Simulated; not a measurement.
# Timings for Ge2H2: PBE, CCSD(T) and more

Ge2H2 has 4 atoms, and is taken here as neutral and with spin multiplicity 3, which need not be its ground state. A run at the CCSD(T)/def2-TZVPP level (124 basis functions) took 28 s, on 4 threads of an Arm Neoverse V2, building on an earlier run.

Neighbour distances: Ge–Ge 2.82 Å, Ge–H 1.77 Å. Single points, computed with an electronic-structure code. Settings: unrestricted; no search from other starts. Each one ran with 4 threads of an Arm Neoverse V2.

| Method | Basis | Energy (hartree) | Correlation energy (hartree) | Wall time | Notes |
| --- | --- | --- | --- | --- | --- |
| PBE-D4 | def2-TZVP (108 functions) | −4154.48989 | – | 2.8 s | started from an earlier run |
| revPBE-D4 | def2-TZVP (108 functions) | −4154.81020 | – | 2.8 s | started from an earlier run |
| r²SCAN-D4 | def2-TZVP (108 functions) | −4155.09176 | – | 5.5 s | started from an earlier run |
| HF | 6-31G (58 functions) | −4151.12680 | – | 0.60 s |  |
| BHLYP-D4 | def2-TZVP (108 functions) | −4155.07564 | – | 2.1 s | started from an earlier run |
| HSE06-D4 | def2-TZVP (108 functions) | −4154.59034 | – | 2.2 s | started from an earlier run |
| r²SCANh-D4 | def2-TZVP (108 functions) | −4155.07574 | – | 4.0 s | started from an earlier run |
| B2PLYP | def2-TZVP (108 functions) | −4154.36669 | – | 2.5 s | 18 frozen orbitals; started from an earlier run |
| MP2 | def2-TZVP (108 functions) | −4152.25695 | −0.43859 | 0.90 s | 18 frozen orbitals; started from an earlier run |
| RPA@PBE | def2-TZVP (108 functions) | −4152.47993 | −0.73950 | 2.3 s | 18 frozen orbitals; started from an earlier run |
| CCSD(T) | def2-TZVPP (124 functions) | −4152.30168 | −0.48280 | 28 s | 18 frozen orbitals; started from an earlier run |

No ratio to PBE-D4/def2-TZVP is drawn for the higher levels, because of different settings or a start from an earlier run.

The CCSD(T)/def2-TZVPP run was launched with `dft run in.yaml --threads 4 --pin off --events-out ev --progress --plain --max-ram 3916MiB`.

Each time is the wall time of a single run on a shared host, where other jobs can slow it. The program was a development build of December 2026, and later builds may differ in speed. The results hold for the settings shown, and need not be converged.
